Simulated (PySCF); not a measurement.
# What M06-2X and B97-2 cost for C8H5F3O

C8H5F3O (SMILES O=Cc1cccc(C(F)(F)F)c1) has 17 atoms, and is taken here as neutral and with spin multiplicity 1. A run at the B97-2/aug-cc-pVDZ level (321 basis functions) needed 65 s in PySCF, on 1 thread of an Arm Neoverse V1.

Neighbour distances: C–F 1.34 Å, C–O 1.21 Å, C–C 1.39 to 1.50 Å, C–H 1.09 to 1.12 Å. Single points, computed with PySCF 2.14.0 (with in-house routines). Settings: density fitting. Each run used 1 thread of an Arm Neoverse V1.
- B97-2 (aug-cc-pVDZ, 321 functions): 65 s; energy −682.48827 hartree, HOMO–LUMO gap 5.17 eV, dipole 1.48 D
- M06-2X (6-31G, 118 functions): 11 s; energy −682.18348 hartree, HOMO–LUMO gap 7.99 eV, dipole 1.36 D
- ωB97X-D3(BJ) (ma-def2-SVP, 241 functions; continuum solvent, dichloromethane): 23 s; energy −682.32259 hartree, HOMO–LUMO gap 10.05 eV, dipole 1.66 D

No ratio to B97-2/aug-cc-pVDZ is drawn for M06-2X/6-31G or ωB97X-D3(BJ)/ma-def2-SVP, since the runs differ in settings.

Each time is the wall time of a single run on a shared host, where other jobs can slow it. Results belong to these settings; their convergence is not shown here.
